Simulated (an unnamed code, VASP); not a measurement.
# Al16HO24: results and run times by method

The system is a supercell of composition Al16HO24. A run at the HSE06 level (41 atoms, 1×1×1 shifted k mesh) needed 24 s in the unnamed code, on 8 threads of an AMD EPYC 9R45 (Zen 5).

Cell: 41 atoms, edges of 5.181, 10.361 and 10.361 Å, angles of 55.3°, 8.54 Å³ per atom. Single points with forces, computed with the unnamed code. Settings: spin-polarised; total moment held. Each one ran with 8 threads of an AMD EPYC 9R45 (Zen 5).
- LDA (plane waves to 420 eV with PAW (an earlier set); 1×1×1 shifted mesh): 2.0 s; gap 1.63 eV, largest force 0.101 eV/Å, net moment 1.00 μB
- PBE (plane waves to 420 eV with PAW (an earlier set); 2×2×2 shifted mesh): 4.4 s; gap 2.08 eV, largest force 0.028 eV/Å, net moment 1.00 μB
- r²SCAN (plane waves to 500 eV with PAW (an earlier set); 1×1×1 shifted mesh): 4.4 s; gap 3.25 eV, largest force 0.128 eV/Å, net moment 1.00 μB
- HSE06 (plane waves to 420 eV with PAW (an earlier set); 1×1×1 shifted mesh): 24 s; gap 4.03 eV, largest force 0.172 eV/Å, net moment 1.00 μB

No ratio to PBE is drawn for r²SCAN or HSE06, since the runs differ in settings. From LDA to HSE06 the gap goes from 1.63 to 4.03 eV.

Another structure of this composition, at the start: 41 atoms, edges of 6.990 Å, angles of 85.7°, 8.26 Å³ per atom. Relaxation of the atoms, run with VASP 6.6.1. Further output: populations. Settings: plane waves to 520 eV with PAW (Al, H, O); a 1×1×1 k mesh; spin-polarised; r²SCAN-D3(BJ). Result: gap 3.14 eV, net moment 1.00 μB.

The HSE06 run was launched with `dft run input.yaml --threads 8 --pin off --max-ram 18841MiB --backend cpu --events-out ev --progress --plain --runs-dir out`.

Times are wall-clock times, each measured once on a shared host, where other jobs can slow it. The times of the unnamed code are those of a development build of December 2026. With spin, its times can include a search for a lower state. Gaps lie between the cell's highest filled and lowest empty level on the k mesh. The 1×1×1 and 2×2×2 meshes are coarse, and a denser one would cost more. Results belong to these settings; their convergence is not shown here.
